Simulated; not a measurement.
# CH2ClFZn: results and run times by method

CH2ClFZn (SMILES [F][Zn][CH2]Cl) has 6 atoms, and is taken here as neutral and with spin multiplicity 1. A run at the CCSD(T)/def2-TZVPP level (196 basis functions) took 58 s, on 4 threads of an Arm Neoverse V1. Every run below took under a minute.

Neighbour distances: Zn–F 1.75 Å, Zn–C 1.93 Å, C–Cl 1.79 Å, C–H 1.09 Å. Single points, computed with an electronic-structure code. Each run used 4 threads of an Arm Neoverse V1.

| Method | Basis | Energy (hartree) | Correlation energy (hartree) | HOMO–LUMO gap (eV) | Dipole (D) | Wall time | Notes |
| --- | --- | --- | --- | --- | --- | --- | --- |
| LDA | def2-TZVPP (196 functions) | −2373.47085 | – | 4.81 | – | 0.95 s |  |
| BLYP-D4 | def2-TZVPP (196 functions) | −2378.91901 | – | 4.71 | – | 1.6 s |  |
| B97M-V | def2-TZVPP (196 functions) | −2378.33695 | – | 5.16 | – | 6.0 s |  |
| r²SCAN-D4 | def2-TZVPP (196 functions) | −2378.74265 | – | 5.36 | 2.57 | 3.5 s | also forces |
| BHLYP-D4 | def2-TZVPP (196 functions) | −2378.74876 | – | 8.73 | – | 2.4 s |  |
| HSE06-D4 | def2-TZVPP (196 functions) | −2378.29385 | – | 6.15 | – | 2.5 s |  |
| PBE0-D4 | def2-TZVPP (196 functions) | −2378.30961 | – | 6.92 | – | 2.2 s |  |
| PBE-QIDH | def2-TZVPP (196 functions) | −2377.95918 | – | – | – | 3.7 s | 16 frozen orbitals |
| MP2 | def2-QZVPP (344 functions) | −2377.14365 | −1.21522 | – | – | 10 s | 16 frozen orbitals |
| RPA@PBE | def2-TZVPP (196 functions) | −2377.39438 | −1.60513 | – | – | 3.3 s | 16 frozen orbitals |
| CCSD(T) | def2-TZVPP (196 functions) | −2377.00263 | −1.13670 | – | – | 58 s | 16 frozen orbitals |

On like hardware and at like settings, PBE-QIDH/def2-TZVPP took about 2.4 times as long as BLYP-D4/def2-TZVPP, RPA@PBE/def2-TZVPP about 2.1 times and CCSD(T)/def2-TZVPP about 37 times. No ratio to BLYP-D4/def2-TZVPP is drawn for r²SCAN-D4/def2-TZVPP or MP2/def2-QZVPP, since the runs differ in settings.

The CCSD(T)/def2-TZVPP run was launched with `dft run in.yaml --threads 4 --pin off --events-out ev --progress --plain --max-ram 10444MiB`.

Each time is the wall time of a single run on a shared host, where other jobs can slow it. The program was a development build of December 2026, and later builds may differ in speed. Unless noted, its times include a search for a lower state from other starts. Results belong to these settings; their convergence is not shown here.
